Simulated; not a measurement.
# The cost of calculations on Mo23GaS48

The system is a supercell of composition Mo23GaS48. A run at the HSE06 level (72 atoms, 1×1×1 shifted k mesh) took 71 s, on one NVIDIA H100 GPU and 4 threads of an AMD EPYC 7R13 (Zen 3), building on an earlier run.

Cell: 72 atoms, edges of 10.816, 10.816 and 12.083 Å, angles of 90°, 90° and 120°, 17.00 Å³ per atom. Single points with forces, computed with an electronic-structure code. Settings: spin-polarised; total moment held. Each run used one NVIDIA H100 GPU and 4 threads of an AMD EPYC 7R13 (Zen 3).

| Method | Basis | k mesh | Gap (eV) | Largest force (eV/Å) | Net moment (μB) | Wall time | Notes |
| --- | --- | --- | --- | --- | --- | --- | --- |
| PBE | PAW (an earlier set), 420 eV | 2×2×2 shifted | 0.16 | 0.128 | 1.00 | 24 s | started from an earlier run; also populations, field gradients and analysis of states |
| r²SCAN | PAW (an earlier set), 500 eV | 1×1×1 shifted | 0.47 | 0.268 | 1.00 | 9.8 s |  |
| HSE06 | PAW (an earlier set), 420 eV | 1×1×1 shifted | – | 0.567 | – | 71 s | started from an earlier run; also populations, field gradients and analysis of states |

No ratio to PBE is drawn for r²SCAN or HSE06, since the runs differ in settings. At one k point in this cell, the results of HSE06 may be off.

Times are wall-clock times, each measured once on a shared host, where other jobs can slow it. Other jobs may have used the GPU too. The times of the program are those of a development build of December 2026. With spin, its times can include a search for a lower state. Gaps lie between the cell's highest filled and lowest empty level on the k mesh. The results hold for the settings shown, and need not be converged.
